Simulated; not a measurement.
# How long does CCSD(T) take for CHB2F?

CHB2F has 5 atoms, and is taken here as neutral and with spin multiplicity 1. A run at the CCSD(T)/def2-TZVPP level (138 basis functions) took 5.5 s, on 2 threads of an Arm Neoverse V1. Every run below took under ten seconds.

Neighbour distances: B–F 1.28 Å, B–C 1.36 to 1.37 Å, B–B 2.07 Å, B–H 1.18 Å. Single points, computed with an electronic-structure code. Settings: def2-TZVPP (138 functions). Each run used 2 threads of an Arm Neoverse V1.

| Method | Energy (hartree) | Correlation energy (hartree) | HOMO–LUMO gap (eV) | Wall time | Notes |
| --- | --- | --- | --- | --- | --- |
| PBE-D4 | −188.06375 | – | – | 1.0 s |  |
| r²SCAN-D4 | −188.19053 | – | – | 2.2 s |  |
| B3LYP-D4 | −188.30329 | – | – | 1.3 s |  |
| PBE0-D4 | −188.07228 | – | 7.14 | 1.2 s |  |
| ωB97M-V | −188.23219 | – | – | 4.0 s |  |
| CCSD(T) | −187.91487 | −0.61603 | – | 5.5 s | 4 frozen orbitals |

On like hardware and at like settings, r²SCAN-D4 took about 2.2 times as long as PBE-D4, ωB97M-V about 4.0 times and CCSD(T) about 5.5 times.

The CCSD(T) run was launched with `dft run in.yaml --threads 2 --pin off --events-out ev --progress --plain --max-ram 4352MiB`.

Each time is the wall time of a single run on a host shared with other jobs, which makes it rough. The program was a development build of December 2026, and later builds may differ in speed. Unless noted, its times include a search for a lower state from other starts. The results hold for the settings shown, and need not be converged.
